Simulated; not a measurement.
# Timings for C3H5S: PBE, CCSD(T) and more

C3H5S has 9 atoms, and is taken here with a charge of +1 and with spin multiplicity 1. A run at the CCSD(T)/def2-TZVPP level (205 basis functions) needed 78 s, on 2 threads of an Arm Neoverse V1.

Neighbour distances: C–S 1.85 Å, C–C 1.20 to 1.44 Å, S–H 1.35 to 1.36 Å, C–H 1.07 to 1.09 Å. Single points, computed with an electronic-structure code. Settings: def2-TZVPP (205 functions). Hardware for each run: 2 threads of an Arm Neoverse V1.
- PBE-D4: 2.3 s; energy −514.87573 hartree
- r²SCAN-D4: 4.7 s; energy −515.09894 hartree
- B3LYP-D4: 3.2 s; energy −515.23197 hartree
- PBE0-D4: 3.0 s; energy −514.91768 hartree, HOMO–LUMO gap 6.45 eV
- ωB97M-V: 9.0 s; energy −515.11873 hartree
- CCSD(T) (8 frozen orbitals): 78 s; energy −514.46755 hartree, correlation energy −0.71478 hartree

At the same numerical settings on the same kind of machine, r²SCAN-D4 took about 2.0 times as long as PBE-D4, ωB97M-V about 3.9 times and CCSD(T) about 34 times.

The CCSD(T) run was launched with `dft run in.yaml --threads 2 --pin off --events-out ev --progress --plain --max-ram 4352MiB`.

Times are wall-clock times, each measured once on a host shared with other jobs, which makes it rough. The times of the program are those of a development build of December 2026. Unless noted, its times include a search for a lower state from other starts. Results belong to these settings; their convergence is not shown here.
